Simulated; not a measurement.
# Timings for KF: PBEsol and r²SCAN

The system is a crystal of composition KF. A relaxation of cell and atoms at the r²SCAN+rVV10 level (2 atoms, 8×8×8 k mesh) took 20 s, on 2 threads of an AMD EPYC 7R13 (Zen 3). Every run below took under a minute.

Starting cell: 2 atoms, space group F-43m, edges of 4.137 Å, angles of 59.9°, 24.99 Å³ per atom. Relaxation of cell and atoms, run with an electronic-structure code. Settings: plane waves to 500 eV with PAW; an 8×8×8 k mesh; no spin polarisation. r²SCAN+rVV10 took 20 s on 2 threads of an AMD EPYC 7R13 (Zen 3). Result: relaxed volume 24.90 Å³/atom, gap 5.65 eV.

Starting cell: 2 atoms, space group R3m, edges of 4.658 Å, angles of 39.9°, 18.70 Å³ per atom. Relaxation of cell and atoms, computed with an electronic-structure code. Further output: fields on a grid. Settings: plane waves to 420 eV with PAW; an 8×8×8 k mesh; no spin polarisation. PBEsol took 39 s on 2 threads of an AMD EPYC 7R13 (Zen 3). Result: relaxed volume 24.99 Å³/atom, gap 5.25 eV.

The r²SCAN+rVV10 run was launched with `dft run input.yaml --threads 2 --pin off --max-ram 29491MiB --backend cpu --events-out ev --progress --plain --runs-dir out`.

Each time is the wall time of a single run on a host shared with other jobs, which makes it rough. The program was a development build of December 2026, and later builds may differ in speed. Gaps are read on the k mesh, which can miss the band edges. Results belong to these settings; their convergence is not shown here.
